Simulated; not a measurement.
# The cost of calculations on AlSiH4

AlSiH4 has 6 atoms, and is taken here with a charge of +1 and with spin multiplicity 1. A run at the CCSDT(Q)/cc-pVDZ level (56 basis functions) needed 7.5 s, on 1 thread of an AMD EPYC 9B14.

Neighbour distances: Al–Si 2.44 Å, Si–H 1.49 Å, Al–H 1.59 Å. Single points, computed with an electronic-structure code. Settings: cc-pVDZ (56 functions). Each one ran with 1 thread of an AMD EPYC 9B14.

| Method | Energy (hartree) | Correlation energy (hartree) | HOMO–LUMO gap (eV) | Wall time | Notes |
| --- | --- | --- | --- | --- | --- |
| PBE | −533.65201 | – | 1.56 | 0.60 s |  |
| revPBE | −533.84228 | – | – | 0.60 s |  |
| r²SCAN | −533.88722 | – | – | 1.3 s |  |
| HF | −532.84141 | – | 9.64 | 0.30 s |  |
| B3LYP | −533.99762 | – | – | 0.75 s |  |
| HSE06 | −533.69511 | – | – | 0.81 s |  |
| PBE0 | −533.70800 | – | 3.47 | 0.72 s |  |
| B2PLYP | −533.69842 | – | – | 1.1 s | 10 frozen orbitals |
| MP2 | −532.98369 | −0.14228 | – | 0.51 s | 10 frozen orbitals; no search from other starts; also forces |
| RPA@PBE | −533.14822 | −0.33465 | – | 1.4 s | 10 frozen orbitals |
| SC-NEVPT2(8,8) | −532.98921 | – | – | 7.5 s | frozen core |
| CCSD(T) | −533.03034 | −0.18892 | – | 0.57 s | 10 frozen orbitals |
| BCCD(T) | −533.03035 | −0.18894 | – | 0.69 s | 10 frozen orbitals |
| CCSDT(Q) | −533.03160 | −0.19018 | – | 7.5 s | 10 frozen orbitals |

With matching settings and hardware, RPA@PBE took about as long as r²SCAN, SC-NEVPT2(8,8) about 5.8 times as long and CCSDT(Q) about 5.8 times as long. No ratio to r²SCAN is drawn for some of the others, because of different settings or a very short run. CCSDT(Q) lies 1.26 millihartree below CCSD(T).

The CCSDT(Q) run was launched with `dft run in.yaml --threads 1 --pin off --events-out ev --progress --plain --max-ram 2393MiB`.

Times are wall-clock times, each measured once on a host shared with other jobs, which makes it rough. The program was a development build of December 2026, and later builds may differ in speed. Unless noted, its times include a search for a lower state from other starts. The results hold for the settings shown, and need not be converged.
